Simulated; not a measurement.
# The cost of calculations on CH3AlBrFSi

CH3AlBrFSi has 8 atoms, and is taken here as neutral and with spin multiplicity 1. A run at the r²SCAN-D4/def2-SVP level (111 basis functions) needed 1.2 s, on 2 threads of an Intel Xeon 6975P-C (Granite Rapids).

Neighbour distances include: Al–Br 2.27 Å, Al–Si 2.86 Å, Al–F 1.71 Å, Si–C 1.73 Å. Single points, computed with an electronic-structure code. Each one ran with 2 threads of an Intel Xeon 6975P-C (Granite Rapids).

| Method | Basis | Energy (hartree) | HOMO–LUMO gap (eV) | Wall time | Notes |
| --- | --- | --- | --- | --- | --- |
| r²SCAN-D4 | def2-SVP (111 functions) | −3245.13811 | 2.46 | 1.2 s | no search from other starts |
| HF | STO-3G (49 functions) | −3206.39715 | – | 0.22 s |  |

No ratio is drawn from the two times, since the runs differ in settings.

The r²SCAN-D4/def2-SVP run was launched with `dft run input.yaml --threads 2 --pin off --max-ram 4350MiB --events-out events.jsonl --progress --plain --runs-dir runs`.

Times are wall-clock times, each measured once on a host shared with other jobs, which makes it rough. The times of the program are those of a development build of December 2026. Unless noted, its times include a search for a lower state from other starts. Results belong to these settings; their convergence is not shown here.
